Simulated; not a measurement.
# CuTl2: results and run times by method

The system is a crystal of composition CuTl2. A relaxation of cell and atoms at the r²SCAN level (3 atoms, 6×6×4 k mesh) needed 52 s, on 1 thread of an Arm Neoverse V1. Every run below took under five minutes.

Starting cell: 3 atoms, space group P4/mmm, edges of 3.048, 3.048 and 6.198 Å, angles of 90°, 19.19 Å³ per atom. Relaxation of cell and atoms, run with an electronic-structure code. Settings: plane waves to 500 eV with PAW; a 6×6×4 k mesh; no spin polarisation. r²SCAN took 52 s on 1 thread of an Arm Neoverse V1. Result: relaxed volume 23.39 Å³/atom, no gap.

Starting cell: 3 atoms, space group P4/mmm, edges of 3.282, 3.282 and 6.279 Å, angles of 90°, 22.54 Å³ per atom. Relaxation of cell and atoms, run with an electronic-structure code. Settings: plane waves to 420 eV with PAW; a 12×12×8 k mesh; no spin polarisation. PBEsol took 74 s on 1 thread of an Arm Neoverse V1. Result: relaxed volume 22.47 Å³/atom, no gap.

The r²SCAN run was launched with `dft run input.yaml --threads 1 --pin off --max-ram 2560MiB --backend cpu --events-out ev --progress --plain --runs-dir out`.

Times are wall-clock times, each measured once on a shared host, where other jobs can slow it. The program was a development build of December 2026, and later builds may differ in speed. Results belong to these settings; their convergence is not shown here.
